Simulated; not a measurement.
# Li2WS4 at 4 levels of theory: results, times and hardware

The system is a crystal of composition Li2WS4. A run at the HSE06 level (7 atoms, 4×4×4 k mesh) finished in 1.8 min, on 4 threads of an Arm Neoverse V1.

Cell: 7 atoms, space group I-42m, edges of 6.301 Å, angles of 122.7°, 122.7° and 85.4°, 24.17 Å³ per atom. Single points with forces, stress and bands on a path, run with an electronic-structure code. Settings: no spin polarisation. Each one ran with 4 threads of an Arm Neoverse V1.
- PBE (plane waves to 420 eV with PAW; 6×6×6 mesh; also fields on a grid): 8.5 s; gap 1.77 eV, pressure 1.7 GPa, largest force 0.255 eV/Å
- r²SCAN (plane waves to 500 eV with PAW; 6×6×6 mesh): 9.3 s; gap 2.01 eV, pressure 0.5 GPa, largest force 0.041 eV/Å
- HSE06 (plane waves to 420 eV with PAW; 4×4×4 mesh; also fields on a grid): 1.8 min; gap 2.59 eV, pressure 0.2 GPa, largest force 0.277 eV/Å
- PBE0 (plane waves to 420 eV with PAW; 4×4×4 mesh): 1.8 min; gap 3.31 eV, pressure 0.1 GPa, largest force 0.281 eV/Å

No ratio to PBE is drawn for r²SCAN, HSE06 or PBE0, since the runs differ in settings.

Starting cell: 7 atoms, space group I-42m, edges of 6.779 Å, angles of 126.7°, 126.7° and 78.8°, 27.69 Å³ per atom. Relaxations of cell and atoms, run with an electronic-structure code. Settings: a 6×6×6 k mesh; no spin polarisation.
- PBE (plane waves to 420 eV with PAW): 1.7 min on 1 thread of an Arm Neoverse V2; relaxed volume 29.26 Å³/atom, gap 2.12 eV
- r²SCAN (plane waves to 500 eV with PAW): 3.5 min on 1 thread of an Arm Neoverse V1; relaxed volume 25.74 Å³/atom, gap 2.13 eV

No ratio is drawn from the two times, since the runs differ in hardware and settings.

The HSE06 run was launched with `dft run input.yaml --threads 4 --pin off --max-ram 5529MiB --backend cpu --events-out ev --progress --plain --runs-dir out`.

Each time is the wall time of a single run on a host shared with other jobs, which makes it rough. The program was a development build of December 2026, and later builds may differ in speed. Gaps are read on the k mesh, which can miss the band edges. The results hold for the settings shown, and need not be converged.
